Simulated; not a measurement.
Timings for BGeSiH5: PBE, CCSD(T) and more

BGeSiH5 has 8 atoms, and is taken here as neutral and with spin multiplicity 1. A run at the CCSD(T)/def2-TZVPP level (191 basis functions) finished in 69 s, on 2 threads of an Arm Neoverse V1.

Neighbour distances include: Ge–Si 2.58 Å, B–Ge 2.29 Å, B–Si 1.83 Å, Ge–H 1.54 Å. Single points, run with an electronic-structure code. Settings: def2-TZVPP (191 functions). Hardware for each run: 2 threads of an Arm Neoverse V1.

Method     Energy (hartree)  Correlation energy (hartree)  HOMO–LUMO gap (eV)  Wall time  Notes
PBE-D4     −2393.78272       –                             –                   2.7 s
r²SCAN-D4  −2394.23413       –                             –                   5.5 s
B3LYP-D4   −2394.37296       –                             –                   3.5 s
PBE0-D4    −2393.87093       –                             5.29                3.7 s
ωB97M-V    −2394.12411       –                             –                   13 s
CCSD(T)    −2392.36920       −0.55607                      –                   69 s       15 frozen orbitals

With matching settings and hardware, r²SCAN-D4 took about 2.1 times as long as PBE-D4, ωB97M-V about 4.7 times and CCSD(T) about 26 times.

The CCSD(T) run was launched with:
    dft run in.yaml --threads 2 --pin off --events-out ev --progress --plain --max-ram 4352MiB

Each time is the wall time of a single run on a host shared with other jobs, which makes it rough. The program was a development build of December 2026, and later builds may differ in speed. Unless noted, its times include a search for a lower state from other starts. Results belong to these settings; their convergence is not shown here.
